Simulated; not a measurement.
# The cost of calculations on C6H9BrSi

C6H9BrSi has 17 atoms, and is taken here as neutral and with spin multiplicity 3, which need not be its ground state. A run at the PBE0-D4/def2-TZVP level (325 basis functions) finished in 4.8 s, on one NVIDIA H100 GPU and 2 threads of an AMD EPYC 7R13 (Zen 3). Every run below took under ten seconds.

Neighbour distances: Si–Br 2.25 Å, Si–C 1.87 Å, C–C 1.34 Å, C–H 1.10 Å. Single points, computed with an electronic-structure code. Settings: def2-TZVP (325 functions); unrestricted; no search from other starts. Hardware for each run: one NVIDIA H100 GPU and 2 threads of an AMD EPYC 7R13 (Zen 3).
- PBE-D4 (started from an earlier run): 4.0 s; energy −3096.80039 hartree
- r²SCAN-D4 (started from an earlier run): 3.4 s; energy −3097.46961 hartree
- PBE0-D4: 4.8 s; energy −3096.94872 hartree

No ratio to PBE-D4 is drawn for r²SCAN-D4 or PBE0-D4, because of different settings or a start from an earlier run.

The PBE0-D4 run was launched with `dft run in.yaml --threads 2 --pin off --events-out ev --progress --plain --max-ram 22528MiB --backend cuda --devices 0, --max-vram 18GiB`.

Times are wall-clock times, each measured once on a host shared with other jobs, which makes it rough. Other jobs may have used the GPU too. The times of the program are those of a development build of December 2026. The results hold for the settings shown, and need not be converged.
